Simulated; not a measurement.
# What PBE and RPA@PBE cost for C14H16O2W

C14H16O2W has 33 atoms, and is taken here as neutral and with spin multiplicity 1. A run at the RPA@PBE/def2-TZVP level (632 basis functions) took 12 s, on one NVIDIA H100 GPU and 2 threads of an AMD EPYC 7R13 (Zen 3), building on an earlier run.

Neighbour distances: W–C 2.26 to 2.35 Å, C–O 1.37 to 1.42 Å, C–C 1.42 to 1.45 Å, C–H 1.10 to 1.11 Å. Single points, computed with an electronic-structure code. Settings: def2-TZVP (632 functions); no search from other starts; core potential; started from an earlier run. Each run used one NVIDIA H100 GPU and 2 threads of an AMD EPYC 7R13 (Zen 3).

| Method | Energy (hartree) | Correlation energy (hartree) | HOMO–LUMO gap (eV) | Dipole (D) | Wall time | Notes |
| --- | --- | --- | --- | --- | --- | --- |
| PBE-D4 | −760.13452 | – | 1.67 | – | 7.0 s | density fitting |
| r²SCAN-D4 | −760.57152 | – | 1.92 | – | 14 s | density fitting |
| B3LYP-D4 | −760.97762 | – | 3.05 | – | 5.5 s | density fitting |
| PBE0-D4 | −760.12962 | – | 3.39 | 1.58 | 11 s | density fitting; also forces |
| ωB97X-V | −760.66990 | – | 7.37 | – | 9.5 s | density fitting |
| MP2 | −758.96531 | −3.23599 | – | – | 6.5 s | 16 frozen orbitals |
| RPA@PBE | −760.40013 | −4.85003 | – | – | 12 s | 16 frozen orbitals |

No ratio to PBE-D4 is drawn for the higher levels, because of different settings or a start from an earlier run.

The RPA@PBE run was launched with `dft run in.yaml --threads 2 --pin off --events-out ev --progress --plain --max-ram 32768MiB --backend cuda --devices 0, --max-vram 18GiB`.

Times are wall-clock times, each measured once on a shared host, where other jobs can slow it. Other jobs may have used the GPU too. The times of the program are those of a development build of December 2026. The results hold for the settings shown, and need not be converged.
